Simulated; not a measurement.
Timings for C5H13GaO: BLYP, CCSD(T) and more

C5H13GaO (SMILES CCO[C](C)(C)[GaH2]) has 20 atoms, and is taken here as neutral and with spin multiplicity 1. A run at the CCSD(T)/def2-TZVPP level (416 basis functions) finished in 39 s, on one NVIDIA H100 GPU and 2 threads of an AMD EPYC 7R13 (Zen 3). Every run below took under a minute.

Neighbour distances include: Ga–C 2.02 Å, C–O 1.40 to 1.42 Å, C–C 1.51 to 1.52 Å, Ga–H 1.58 Å. Single points, computed with an electronic-structure code. Each run used one NVIDIA H100 GPU and 2 threads of an AMD EPYC 7R13 (Zen 3).

Method     Basis                       Energy (hartree)  Correlation energy (hartree)  HOMO–LUMO gap (eV)  Dipole (D)  Wall time  Notes
BLYP-D4    def2-TZVPP (416 functions)  −2198.47045       –                             2.95                –           6.5 s
revPBE-D4  def2-TZVPP (416 functions)  −2198.32388       –                             3.06                –           3.6 s
B97M-V     def2-TZVPP (416 functions)  −2198.12378       –                             3.37                –           8.0 s
r²SCAN-D4  def2-TZVPP (416 functions)  −2198.33531       –                             3.45                0.95        9.0 s      also forces
HSE06-D4   def2-TZVPP (416 functions)  −2197.91909       –                             4.27                –           7.0 s
PBE0-D4    def2-TZVPP (416 functions)  −2197.93698       –                             5.04                –           3.2 s
ωB97X-V    def2-TZVPP (416 functions)  −2198.25112       –                             9.25                –           8.0 s
B2PLYP     def2-TZVPP (416 functions)  −2197.89377       –                             –                   –           9.0 s      15 frozen orbitals
MP2        def2-QZVPP (821 functions)  −2196.81047       −1.67609                      –                   –           17 s       15 frozen orbitals
RPA@PBE    def2-TZVPP (416 functions)  −2197.21297       −2.22564                      –                   –           9.0 s      15 frozen orbitals
CCSD(T)    def2-TZVPP (416 functions)  −2196.55115       −1.46991                      –                   –           39 s       15 frozen orbitals

No ratio to BLYP-D4/def2-TZVPP is drawn for the higher levels, because of different settings or a GPU on a shared host.

The CCSD(T)/def2-TZVPP run was launched with:
    dft run in.yaml --threads 2 --pin off --events-out ev --progress --plain --max-ram 32768MiB --backend cuda --devices 0, --max-vram 18GiB

Times are wall-clock times, each measured once on a host shared with other jobs, which makes it rough. Other jobs may have used the GPU too. The program was a development build of December 2026, and later builds may differ in speed. Unless noted, its times include a search for a lower state from other starts. Results belong to these settings; their convergence is not shown here.
